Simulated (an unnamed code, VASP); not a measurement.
# Timings for LiSi23HO48: PBE, HSE06 and more

The system is a supercell of composition LiSi23HO48. A run at the HSE06 level (73 atoms, 1×1×1 k mesh) finished in 2.6 min in the unnamed code, on 8 threads of an Intel Xeon 6975P-C (Granite Rapids), building on an earlier run.

Cell: 73 atoms, edges of 10.042, 10.042 and 11.019 Å, angles of 90°, 90° and 120°, 13.18 Å³ per atom. Single points with forces, computed with the unnamed code. Settings: a 1×1×1 k mesh; spin-polarised; total moment held. Hardware for each run: 8 threads of an Intel Xeon 6975P-C (Granite Rapids).

| Method | Basis | Gap (eV) | Largest force (eV/Å) | Net moment (μB) | Wall time | Notes |
| --- | --- | --- | --- | --- | --- | --- |
| PBE | PAW (an earlier set), 420 eV | 0.40 | 0.023 | 2.00 | 3.0 s | started from an earlier run |
| r²SCAN | PAW (an earlier set), 500 eV | 0.48 | 0.853 | 2.00 | 14 s |  |
| HSE06 | PAW (an earlier set), 420 eV | 0.79 | 2.113 | 2.00 | 2.6 min | started from an earlier run; also populations, field gradients and analysis of states |

No ratio to PBE is drawn for r²SCAN or HSE06, since the runs differ in settings. From PBE to HSE06 the gap goes from 0.40 to 0.79 eV.

The cell is the same as above. Single points with forces, stress and populations, computed with VASP 6.6.1. Settings: a 1×1×1 k mesh; spin-polarised; total moment held.

| Method | Basis | Pressure (GPa) | Largest force (eV/Å) | Net moment (μB) | Hardware |
| --- | --- | --- | --- | --- | --- |
| PBE | PAW (H, Li_sv, O, Si), 650 eV | 0.3 | 0.083 | 2.00 | 1 MPI rank, Intel Xeon |
| r²SCAN | PAW (H, Li_sv, O, Si), 720 eV | −4.6 | 0.937 | 2.00 | 1 × NVIDIA H100 + 4 MPI ranks, AMD EPYC 7R13 (Zen 3) |

The HSE06 run was launched with `dft run input.yaml --threads 8 --pin off --max-ram 19783MiB --backend cpu --events-out ev --progress --plain --runs-dir out`.

Times are wall-clock times, each measured once on a host shared with other jobs, which makes it rough. The times of the unnamed code are those of a development build of December 2026. With spin, its times can include a search for a lower state. Gaps lie between the cell's highest filled and lowest empty level on the k mesh. The 1×1×1 mesh is coarse, and a denser one would cost more. The results hold for the settings shown, and need not be converged.
